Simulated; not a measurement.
# BaSr7Zr8O24: results and run times by method

The system is a supercell of composition BaSr7Zr8O24 with a charge of −1 per cell. A relaxation of the atoms at the HSE06 level (40 atoms, 1×1×1 shifted k mesh) took 38 s, on one NVIDIA GB300 GPU and 8 threads of an Arm Neoverse V2. Every run below took under a minute.

Starting cell: 40 atoms, edges of 8.260 Å, angles of 90°, 14.09 Å³ per atom. Relaxation of the atoms, computed with an electronic-structure code. Further output: populations and analysis of states. Settings: plane waves to 420 eV with PAW; a 1×1×1 shifted k mesh; spin-polarised; symmetry off. HSE06 took 38 s on one NVIDIA GB300 GPU and 8 threads of an Arm Neoverse V2. Result: gap 0.61 eV, net moment 1.00 μB.

At one k point in this cell, the results of HSE06 may be off.

Starting cell: 40 atoms, edges of 8.260 Å, angles of 90°, 14.09 Å³ per atom. Its atoms' positions may differ from those above. Relaxation of the atoms, run with an electronic-structure code. Further output: populations. Settings: plane waves to 420 eV with PAW; a 1×1×1 shifted k mesh; spin-polarised; symmetry off. PBEsol took 14 s on one NVIDIA GB300 GPU and 8 threads of an Arm Neoverse V2. Result: gap 0.18 eV, net moment 1.00 μB.

The HSE06 run was launched with `dft run in.yaml --threads 8 --pin off --max-ram 118750MiB --runs-dir r --events-out ev --progress --plain --backend cuda --devices 0,`.

Each time is the wall time of a single run on a shared host, where other jobs can slow it. Other jobs may have used the GPU too. The times of the program are those of a development build of December 2026. With spin, its times can include a search for a lower state. Gaps lie between the cell's highest filled and lowest empty level on the k mesh. The 1×1×1 mesh is coarse, and a denser one would cost more. Results belong to these settings; their convergence is not shown here.
